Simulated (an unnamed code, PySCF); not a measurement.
C2HCl2In: results and run times by method

C2HCl2In (SMILES C#[C][In]([Cl])[Cl]) has 6 atoms, and is taken here as neutral and with spin multiplicity 1. A run at the CCSD(T)/def2-TZVPP level (210 basis functions) needed 92 s in the unnamed code, on 4 threads of an Arm Neoverse V2.

Neighbour distances: In–Cl 2.30 Å, In–C 2.05 Å, C–C 1.21 Å, C–H 1.07 Å. Single points, run with the unnamed code. Settings: core potential. Hardware for each run: 4 threads of an Arm Neoverse V2.

Method        Basis                       Energy (hartree)  Correlation energy (hartree)  HOMO–LUMO gap (eV)  Dipole (D)  Wall time  Notes
BLYP-D4       def2-TZVPP (210 functions)  −1187.37721       –                             4.63                –           1.9 s
revPBE-D4     def2-TZVPP (210 functions)  −1187.31175       –                             4.83                –           1.7 s
B97M-V        def2-TZVPP (210 functions)  −1187.20775       –                             5.06                –           7.5 s
r²SCAN-D4     def2-TZVPP (210 functions)  −1187.40548       –                             5.26                2.71        4.3 s      also forces
CAM-B3LYP-D4  def2-TZVPP (210 functions)  −1187.40795       –                             9.01                –           3.1 s
HSE06-D4      def2-TZVPP (210 functions)  −1187.02446       –                             6.01                –           2.9 s
PBE0-D4       def2-TZVPP (210 functions)  −1187.04547       –                             6.78                –           2.6 s
PBE-QIDH      def2-TZVPP (210 functions)  −1186.65942       –                             –                   –           4.6 s      16 frozen orbitals
MP2           def2-QZVPP (366 functions)  −1185.85501       −1.18791                      –                   –           11 s       16 frozen orbitals
RPA@PBE       def2-TZVPP (210 functions)  −1186.02671       −1.45338                      –                   –           3.9 s      16 frozen orbitals
CCSD(T)       def2-TZVPP (210 functions)  −1185.65153       −1.01414                      –                   –           92 s       16 frozen orbitals

On like hardware and at like settings, PBE-QIDH/def2-TZVPP took about 2.5 times as long as BLYP-D4/def2-TZVPP, RPA@PBE/def2-TZVPP about 2.1 times and CCSD(T)/def2-TZVPP about 49 times. No ratio to BLYP-D4/def2-TZVPP is drawn for r²SCAN-D4/def2-TZVPP or MP2/def2-QZVPP, since the runs differ in settings.

Neighbour distances: In–Cl 2.30 Å, In–C 2.05 Å, C–C 1.21 Å, C–H 1.07 Å. Single points, run with PySCF 2.14.0. Settings: def2-TZVPP (210 functions); core potential. Each one ran with 1 thread of an AMD EPYC (Zen 3).

Method     Energy (hartree)  Correlation energy (hartree)  HOMO–LUMO gap (eV)  Dipole (D)  Notes
PBE-D4     −1186.96896       –                             4.78                2.55
r²SCAN-D4  −1187.40552       –                             5.26                2.71        density fitting with def2-universal-jkfit
B3LYP-D4   −1187.54597       –                             6.25                2.64
MP2        −1185.57884       −0.94145                      –                   –           16 frozen orbitals

No ratio to PBE-D4 is drawn for r²SCAN-D4, B3LYP-D4 or MP2, since the runs differ in settings.

The CCSD(T)/def2-TZVPP run was launched with:
    dft run in.yaml --threads 4 --pin off --events-out ev --progress --plain --max-ram 10444MiB

Times are wall-clock times, each measured once on a shared host, where other jobs can slow it. The times of the unnamed code are those of a development build of December 2026. Unless noted, its times include a search for a lower state from other starts. The results hold for the settings shown, and need not be converged.
